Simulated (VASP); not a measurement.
# How long does HSE06 take for MnTlCl3?

The system is a crystal of composition MnTlCl3. A run at the HSE06 level (5 atoms, 2×2×2 k mesh) took 16 min in VASP, with 1 MPI rank on an Intel Xeon.

Cell: 5 atoms, space group Pm-3m, edges of 5.069 Å, angles of 90°, 26.05 Å³ per atom. Single points with populations, computed with VASP 6.6.1. Settings: plane waves to 500 eV with PAW (Cl, Mn_pv, Tl_d); a 6×6×6 k mesh; spin-polarised. Each one ran with 1 MPI rank on an Intel Xeon Platinum 8488C (Sapphire Rapids).
- PBE: 1.7 min; gap 1.14 eV, pressure −0.1 GPa, net moment 5.00 μB
- PBEsol: 1.7 min; gap 1.06 eV, pressure −2.5 GPa, net moment 5.00 μB

No ratio is drawn from the two times, since the runs differ in settings.

Another cell: 5 atoms, edges of 5.069 Å, angles of 90°, 26.05 Å³ per atom. Single point with forces, stress and populations, computed with VASP 6.6.1. Settings: plane waves to 400 eV with PAW (Cl, Mn_pv, Tl_d); a 2×2×2 k mesh; spin-polarised. HSE06 took 16 min with 1 MPI rank on an Intel Xeon. Result: gap 3.63 eV, pressure 0.0 GPa, largest force 0.258 eV/Å, net moment 5.00 μB.

The time of HSE06 includes a first step with PBE, which took 39 s.

Each step of the HSE06 run was launched with `mpirun -np 1 vasp_std > vasp.out`.

Times are wall-clock times, each measured once on a host shared with other jobs, which makes it rough. Gaps are read on the k mesh, which can miss the band edges. Results belong to these settings; their convergence is not shown here.
